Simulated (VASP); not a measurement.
# Timings for Hg: PBE, r²SCAN and more

The system is a periodic cell of composition Hg. A run at the r²SCAN level (3 atoms, 11×11×4 k mesh) took 20 min in VASP, with 1 MPI rank on an AMD EPYC (Zen 5).

Cell: 3 atoms, space group P-1, edges of 3.321, 3.410 and 8.295 Å, angles of 95.9°, 96.6° and 115.6°, 27.65 Å³ per atom. Single points with forces and stress, computed with VASP 6.6.1. Settings: no spin polarisation.

| Method | Basis | k mesh | Gap (eV) | Pressure (GPa) | Largest force (eV/Å) | Wall time | Hardware | Notes |
| --- | --- | --- | --- | --- | --- | --- | --- | --- |
| PBE | PAW (Hg), 520 eV | 9×9×4 | none | 0.9 | 0.027 | 95 s | 1 MPI rank, Intel Xeon 6975P-C (Granite Rapids) |  |
| PBEsol | PAW (Hg), 520 eV | 6×6×2 | none | −3.0 | 0.052 | 49 s | 1 MPI rank, Intel Xeon Platinum 8375C (Ice Lake) |  |
| r²SCAN | PAW (Hg), 550 eV | 11×11×4 | none | −0.1 | 0.019 | 20 min | 1 MPI rank, AMD EPYC (Zen 5) | also fields on a grid |

No ratio to PBE is drawn for r²SCAN, since the runs differ in hardware and settings. The time of r²SCAN includes a first step with PBE, which took 3.8 min.

Each step of the r²SCAN run was launched with `mpirun -np 1 vasp_std > vasp.out`.

Times are wall-clock times, each measured once on a host shared with other jobs, which makes it rough. The results hold for the settings shown, and need not be converged.
